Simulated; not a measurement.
# How long does r²SCAN take for NaC3O3?

The system is a periodic cell of composition NaC3O3. A run at the r²SCAN level (28 atoms, 5×5×5 k mesh) took 3.3 min, on 2 threads of an Arm Neoverse N1. Every run below took under five minutes.

Starting cell: 28 atoms, space group Fddd, edges of 9.178, 8.184 and 6.976 Å, angles of 74°, 59° and 47°, 11.64 Å³ per atom. Relaxation of the atoms, run with an electronic-structure code. Further output: populations, fields on a grid and field gradients. Settings: plane waves to 420 eV with PAW; a 5×5×5 k mesh; no spin polarisation. PBE took 4.6 min on 2 threads of an Arm Neoverse N1. Result: gap 0.95 eV.

Cell: 28 atoms, space group Fddd, edges of 9.178, 8.184 and 6.976 Å, angles of 74°, 59° and 47°, 11.64 Å³ per atom. Single point with forces, stress, populations and field gradients, run with an electronic-structure code. Settings: plane waves to 500 eV with PAW; a 5×5×5 k mesh; no spin polarisation. r²SCAN took 3.3 min on 2 threads of an Arm Neoverse N1. Result: gap 1.05 eV, pressure −2.2 GPa, largest force 0.554 eV/Å.

The forces show that the atoms are well away from equilibrium.

The r²SCAN run was launched with `dft run input.yaml --threads 2 --pin off --max-ram 5120MiB --backend cpu --events-out ev --progress --plain --runs-dir out`.

Times are wall-clock times, each measured once on a shared host, where other jobs can slow it. The program was a development build of December 2026, and later builds may differ in speed. Gaps are read on the k mesh, which can miss the band edges. The results hold for the settings shown, and need not be converged.
